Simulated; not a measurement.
# What r²SCAN and CCSD(T) cost for CH2SeZn

CH2SeZn (SMILES [ZnH][CH]=[Se]) has 5 atoms, and is taken here as neutral and with spin multiplicity 1. A run at the CCSD(T)/def2-TZVP level (139 basis functions) finished in 3.3 min, on 1 thread of an AMD EPYC (Zen 3). Every run below took under five minutes.

Neighbour distances: C–Se 1.77 Å, Zn–C 1.94 Å, Zn–H 1.54 Å, C–H 1.10 Å. Single points, computed with an electronic-structure code. Hardware for each run: 1 thread of an AMD EPYC (Zen 3).

| Method | Basis | Energy (hartree) | Correlation energy (hartree) | HOMO–LUMO gap (eV) | Dipole (D) | Wall time | Notes |
| --- | --- | --- | --- | --- | --- | --- | --- |
| PBE0 | def2-TZVPD (163 functions) | −4219.63053 | – | 3.15 | 1.62 | 24 s | also forces |
| CCSD(T) | def2-TZVP (139 functions) | −4217.69648 | −1.06826 | – | – | 3.3 min | 15 frozen orbitals |

No cost ratio is given, since the runs differ in settings.

Another geometry was used too. Neighbour distances: C–Se 1.76 Å, Zn–C 2.00 Å, Zn–H 1.51 Å, C–H 1.09 Å. Single point, run with an electronic-structure code. Settings: def2-SVP (87 functions); no search from other starts. r²SCAN-D4 took 5.2 s on 1 thread of an AMD EPYC (Zen 3). Result: energy −4219.56823 hartree.

The CCSD(T)/def2-TZVP run was launched with `dft run input.yaml --threads 1 --pin off --max-ram 2610MiB --events-out events.jsonl --progress --plain --runs-dir runs`.

Times are wall-clock times, each measured once on a host shared with other jobs, which makes it rough. The program was a development build of December 2026, and later builds may differ in speed. Unless noted, its times include a search for a lower state from other starts. Results belong to these settings; their convergence is not shown here.
